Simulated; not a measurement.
# Timings for Sn6P: PBE, RPA@PBE and more

Sn6P has 7 atoms, and is taken here with a charge of +1 and with spin multiplicity 1. A run at the RPA@PBE/def2-TZVP level (337 basis functions) took 44 s, on 4 threads of an Arm Neoverse V1, building on an earlier run. Every run below took under a minute.

Neighbour distances: Sn–Sn 2.93 to 3.39 Å, Sn–P 2.72 to 2.79 Å. Single points, run with an electronic-structure code. Settings: def2-TZVP (337 functions); no search from other starts; core potential; started from an earlier run. Each run used 4 threads of an Arm Neoverse V1.
- PBE-D4 (also forces): 12 s; energy −1627.09993 hartree, HOMO–LUMO gap 0.77 eV
- B97M-V: 43 s; energy −1627.09914 hartree, HOMO–LUMO gap 0.91 eV
- r²SCAN-D4: 24 s; energy −1627.67462 hartree, HOMO–LUMO gap 0.93 eV
- PBE0-D4: 31 s; energy −1627.14608 hartree, HOMO–LUMO gap 1.96 eV
- B2PLYP (29 frozen orbitals): 43 s; energy −1625.85143 hartree
- RPA@PBE (29 frozen orbitals): 44 s; energy −1623.45590 hartree, correlation energy −2.73898 hartree

No ratio to PBE-D4 is drawn for the higher levels, since the runs differ in settings.

The RPA@PBE run was launched with `dft run in.yaml --threads 4 --pin off --events-out ev --progress --plain --max-ram 4787MiB`.

Each time is the wall time of a single run on a host shared with other jobs, which makes it rough. The times of the program are those of a development build of December 2026. The results hold for the settings shown, and need not be converged.
